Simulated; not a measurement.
# AlSi2NH7Cl at 8 levels of theory: results, times and hardware

AlSi2NH7Cl (SMILES [SiH3][NH][AlH][SiH2]Cl) has 12 atoms, and is taken here as neutral and with spin multiplicity 1. A run at the CCSD(T)/def2-TZVPP level (297 basis functions) needed 3.5 min, on 4 threads of an Arm Neoverse V2. Every run below took under five minutes.

Neighbour distances include: Si–Cl 2.08 Å, Al–Si 2.46 Å, Si–N 1.73 Å, Al–N 1.78 Å. Single points, computed with an electronic-structure code. Hardware for each run: 4 threads of an Arm Neoverse V2.

| Method | Basis | Energy (hartree) | Correlation energy (hartree) | HOMO–LUMO gap (eV) | Dipole (D) | Wall time | Notes |
| --- | --- | --- | --- | --- | --- | --- | --- |
| PBE-D4 | def2-TZVPP (297 functions) | −1340.04083 | – | 3.93 | 2.10 | 3.2 s | also forces |
| r²SCAN-D4 | def2-TZVPP (297 functions) | −1340.59705 | – | 4.40 | 2.18 | 7.0 s | also forces |
| B3LYP-D4 | def2-TZVPP (297 functions) | −1340.84363 | – | 5.45 | 2.22 | 7.0 s | also forces |
| PBE0-D4 | def2-TZVPP (297 functions) | −1340.16764 | – | 5.81 | – | 4.3 s |  |
| ωB97X-V | def2-TZVPP (297 functions) | −1340.52352 | – | 10.00 | – | 11 s |  |
| B2PLYP | def2-TZVPP (297 functions) | −1340.20232 | – | – | – | 7.5 s | 21 frozen orbitals |
| MP2 | def2-QZVPP (547 functions) | −1338.80982 | −0.78605 | – | – | 28 s | 21 frozen orbitals |
| CCSD(T) | def2-TZVPP (297 functions) | −1338.81050 | −0.82778 | – | – | 3.5 min | 21 frozen orbitals |

At the same numerical settings on the same kind of machine, r²SCAN-D4/def2-TZVPP took about 2.2 times as long as PBE-D4/def2-TZVPP, and B3LYP-D4/def2-TZVPP about 2.2 times. No ratio to PBE-D4/def2-TZVPP is drawn for the other higher levels, since the runs differ in settings.

The CCSD(T)/def2-TZVPP run was launched with `dft run in.yaml --threads 4 --pin off --events-out ev --progress --plain --max-ram 10444MiB`.

Each time is the wall time of a single run on a shared host, where other jobs can slow it. The program was a development build of December 2026, and later builds may differ in speed. Unless noted, its times include a search for a lower state from other starts. Results belong to these settings; their convergence is not shown here.
